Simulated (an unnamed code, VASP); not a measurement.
# TaAu at 6 levels of theory: results, times and hardware

The system is a crystal of composition TaAu. A relaxation of cell and atoms at the HSE06 level (2 atoms, 5×5×4 k mesh) needed 1.7 min in the unnamed code, on 2 threads of an Arm Neoverse N1.

Starting cell: 2 atoms, space group P4/mmm, edges of 2.914, 2.914 and 4.099 Å, angles of 90°, 17.40 Å³ per atom. Relaxations of cell and atoms, computed with the unnamed code. Settings: plane waves to 420 eV with PAW; no spin polarisation.

| Method | k mesh | Relaxed volume (Å³/atom) | Gap (eV) | Wall time | Hardware | Notes |
| --- | --- | --- | --- | --- | --- | --- |
| PBE | 12×12×8 | 17.65 | none | 11 s | 2 threads, Intel Xeon Platinum 8488C (Sapphire Rapids) |  |
| HF | 5×5×4 | 18.62 | none | 1.9 min | 2 threads, Arm Neoverse V1 | also fields on a grid |
| HSE06 | 5×5×4 | 17.43 | none | 1.7 min | 2 threads, Arm Neoverse N1 | also fields on a grid |
| PBE0 | 5×5×4 | 17.45 | none | 51 s | 1 × NVIDIA H100 + 2 threads, AMD EPYC 7R13 (Zen 3) | also fields on a grid |
| PBEsol0 | 5×5×4 | 17.01 | none | 87 s | 1 × NVIDIA H100 + 2 threads, AMD EPYC 7R13 (Zen 3) |  |

No ratio to PBE is drawn for HSE06, PBE0 or PBEsol0, since the runs differ in hardware and settings.

The cell is the same as at the start above. Single points with forces, stress and fields on a grid, computed with VASP 6.6.1. Settings: no spin polarisation.

| Method | Basis | k mesh | Gap (eV) | Pressure (GPa) |
| --- | --- | --- | --- | --- |
| PBE | PAW (Au, Ta_pv), 520 eV | 6×6×4 | none | 2.5 |
| r²SCAN | PAW (Au, Ta_pv), 520 eV | 6×6×4 | none | −0.8 |
| HF | PAW (Au, Ta_pv), 400 eV | 5×5×4 | none | 11.9 |
| HSE06 | PAW (Au, Ta_pv), 400 eV | 6×6×4 | none | −2.0 |

The HSE06 (unnamed code) run was launched with `dft run input.yaml --threads 2 --pin off --max-ram 5632MiB --backend cpu --events-out ev --progress --plain --runs-dir out`.

Times are wall-clock times, each measured once on a host shared with other jobs, which makes it rough. Other jobs may have used the GPU too. The unnamed code was a development build of December 2026, and later builds may differ in speed. The results hold for the settings shown, and need not be converged.
